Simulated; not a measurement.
# The cost of calculations on CaAl47N48

The system is a supercell of composition CaAl47N48. A relaxation of the atoms at the HSE06 level (96 atoms, 1×1×1 shifted k mesh) took 62 s, on one NVIDIA GB200 GPU and 8 threads of an Arm Neoverse V2. Every run below took under five minutes.

Starting cell: 96 atoms, edges of 9.341, 10.787 and 9.967 Å, angles of 90°, 10.46 Å³ per atom. Relaxation of the atoms, run with an electronic-structure code. Further output: populations and analysis of states. Settings: plane waves to 420 eV with PAW; a 1×1×1 shifted k mesh; spin-polarised; symmetry off. HSE06 took 62 s on one NVIDIA GB200 GPU and 8 threads of an Arm Neoverse V2. Result: gap 1.43 eV, net moment 1.00 μB.

At one k point in this cell, the results of HSE06 may be off.

Starting cell: 96 atoms, edges of 9.341, 10.787 and 9.967 Å, angles of 90°, 10.46 Å³ per atom. Its atoms' positions may differ from those above. Relaxation of the atoms, run with an electronic-structure code. Further output: populations. Settings: plane waves to 420 eV with PAW; a 1×1×1 shifted k mesh; spin-polarised; symmetry off. PBEsol took 6.2 s on one NVIDIA GB200 GPU and 8 threads of an Arm Neoverse V2. Result: gap 0.18 eV, net moment 1.00 μB.

The HSE06 run was launched with `dft run in.yaml --threads 8 --pin off --max-ram 118750MiB --runs-dir r --events-out ev --progress --plain --backend cuda --devices 0, --max-vram 170GiB`.

Times are wall-clock times, each measured once on a shared host, where other jobs can slow it. Other jobs may have used the GPU too. The times of the program are those of a development build of December 2026. With spin, its times can include a search for a lower state. Gaps lie between the cell's highest filled and lowest empty level on the k mesh. Results belong to these settings; their convergence is not shown here.
